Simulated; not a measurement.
What HF and r²SCAN cost for GaBH2OF

GaBH2OF has 6 atoms, and is taken here with a charge of +1 and with spin multiplicity 1. A run at the r²SCAN-D4/def2-SVP level (84 basis functions) finished in 2.8 s, on 1 thread of an Intel Xeon Platinum 8259CL (Cascade Lake). Every run below took under ten seconds.

Neighbour distances: Ga–F 1.74 Å, B–O 1.21 Å, O–H 0.96 Å, B–H 1.16 Å. No bond of normal length joins BH2O and GaF, which come within 2.66 Å. Single points, computed with an electronic-structure code. Each one ran with 1 thread of an Intel Xeon Platinum 8259CL (Cascade Lake).

Method     Basis                    Energy (hartree)  HOMO–LUMO gap (eV)  Wall time  Notes
r²SCAN-D4  def2-SVP (84 functions)  −2125.23450       4.89                2.8 s      no search from other starts
HF         STO-3G (35 functions)    −2098.09672       –                   1.1 s

No ratio is drawn from the two times, since the runs differ in settings.

The r²SCAN-D4/def2-SVP run was launched with:
    dft run input.yaml --threads 1 --pin off --max-ram 2610MiB --events-out events.jsonl --progress --plain --runs-dir runs

Each time is the wall time of a single run on a shared host, where other jobs can slow it. The times of the program are those of a development build of December 2026. Unless noted, its times include a search for a lower state from other starts. The results hold for the settings shown, and need not be converged.
